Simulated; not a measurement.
# How long does ωB97X take for SiPH5O?

SiPH5O has 8 atoms, and is taken here with a charge of −1 and with spin multiplicity 2. A run at the ωB97X/def2-TZVPD level (171 basis functions) took 33 s, on 2 threads of an AMD EPYC 7B13 (Zen 3). Every run below took under a minute.

Neighbour distances: P–O 1.64 Å, Si–O 1.65 Å, P–H 1.42 to 1.43 Å, Si–H 1.48 to 1.49 Å. Single point, computed with an electronic-structure code. Settings: def2-TZVPD (171 functions); unrestricted. ωB97X took 33 s on 2 threads of an AMD EPYC 7B13 (Zen 3). Result: energy −709.09006 hartree.

Another geometry was used too. Neighbour distances: P–O 1.91 Å, Si–O 1.63 Å, P–H 1.32 to 1.38 Å, Si–H 1.39 to 1.73 Å. The geometry need not be a minimum. Single point, computed with an electronic-structure code. Settings: ANO-RCC-VTZP (168 functions); unrestricted. LC-ωPBE took 10 s on 2 threads of an AMD EPYC 7B13 (Zen 3). Result: energy −710.36170 hartree.

The ωB97X/def2-TZVPD run was launched with `dft run in.yaml --threads 2 --pin off --events-out ev --progress --plain --max-ram 4352MiB`.

Times are wall-clock times, each measured once on a host shared with other jobs, which makes it rough. The program was a development build of December 2026, and later builds may differ in speed. Unless noted, its times include a search for a lower state from other starts. The results hold for the settings shown, and need not be converged.
